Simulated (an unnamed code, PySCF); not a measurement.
# GeCl3 at 12 levels of theory: results, times and hardware

GeCl3 has 4 atoms, and is taken here with a charge of +1 and with spin multiplicity 1. A run at the CCSDT(Q)/cc-pVDZ level (81 basis functions) needed 14 s in the unnamed code, on one NVIDIA H100 GPU and 2 threads of an AMD EPYC 7R13 (Zen 3).

Neighbour distances: Ge–Cl 2.15 Å. Single points, run with the unnamed code. Settings: cc-pVDZ (81 functions).

| Method | Energy (hartree) | Correlation energy (hartree) | HOMO–LUMO gap (eV) | Wall time | Hardware | Notes |
| --- | --- | --- | --- | --- | --- | --- |
| PBE | −3456.46432 | – | 1.43 | 3.8 s | 1 thread, AMD EPYC 7R13 (Zen 3) |  |
| r²SCAN | −3457.23025 | – | – | 5.5 s | 1 thread, AMD EPYC 7R13 (Zen 3) | also forces |
| HF | −3453.59965 | – | – | 4.7 s | 1 thread, AMD EPYC 7R13 (Zen 3) | unrestricted |
| B3LYP | −3457.41579 | – | – | 3.0 s | 1 thread, AMD EPYC 7R13 (Zen 3) |  |
| r²SCAN0 | −3457.19354 | – | – | 5.5 s | 1 thread, AMD EPYC 7R13 (Zen 3) |  |
| ωB97M-V | −3457.15178 | – | 7.63 | 12 s | 1 thread, AMD EPYC 7R13 (Zen 3) | also forces |
| B2PLYP | −3456.48103 | – | – | 4.7 s | 1 thread, AMD EPYC 7R13 (Zen 3) | 29 frozen orbitals |
| RPA@PBE | −3454.33251 | −0.78711 | – | 6.0 s | 1 thread, AMD EPYC 7R13 (Zen 3) | 29 frozen orbitals |
| CCSD(T) | −3454.13610 | −0.53645 | – | 9.5 s | 1 thread, AMD EPYC 7R13 (Zen 3) | 29 frozen orbitals; also forces |
| BCCD(T) | −3454.13624 | −0.53659 | – | 4.1 s | 1 thread, AMD EPYC 7R13 (Zen 3) | 29 frozen orbitals |
| CCSDT(Q) | −3454.13933 | −0.53966 | – | 14 s | 1 × NVIDIA H100 + 2 threads, AMD EPYC 7R13 (Zen 3) | 29 frozen orbitals |

On like hardware and at like settings, B2PLYP took about 1.2 times as long as PBE, RPA@PBE about 1.6 times and BCCD(T) about 1.1 times. No ratio to PBE is drawn for some of the others, since the runs differ in hardware or settings. CCSDT(Q) lies 3.23 millihartree below CCSD(T).

Another geometry was used too. Neighbour distances: Ge–Cl 2.04 to 2.05 Å. Single points, computed with PySCF 2.14.0. Settings: def2-TZVPP (174 functions); density fitting. Hardware for each run: 4 threads of an Arm Neoverse V1.

| Method | Energy (hartree) | Correlation energy (hartree) | Notes |
| --- | --- | --- | --- |
| B2PLYP | −3456.68420 | – | 24 frozen orbitals |
| MP2 | −3454.50067 | −0.77840 | 24 frozen orbitals |
| CCSD(T) | −3454.57858 | −0.85631 | 24 frozen orbitals |

MP2 gives 91 % of the correlation energy of CCSD(T).

The CCSDT(Q)/cc-pVDZ run was launched with `dft run in.yaml --threads 2 --pin off --events-out ev --progress --plain --max-ram 24576MiB --backend cuda --devices 0, --max-vram 18GiB`.

Times are wall-clock times, each measured once on a host shared with other jobs, which makes it rough. Other jobs may have used the GPU too. The unnamed code was a development build of December 2026, and later builds may differ in speed. Unless noted, its times include a search for a lower state from other starts. The results hold for the settings shown, and need not be converged.
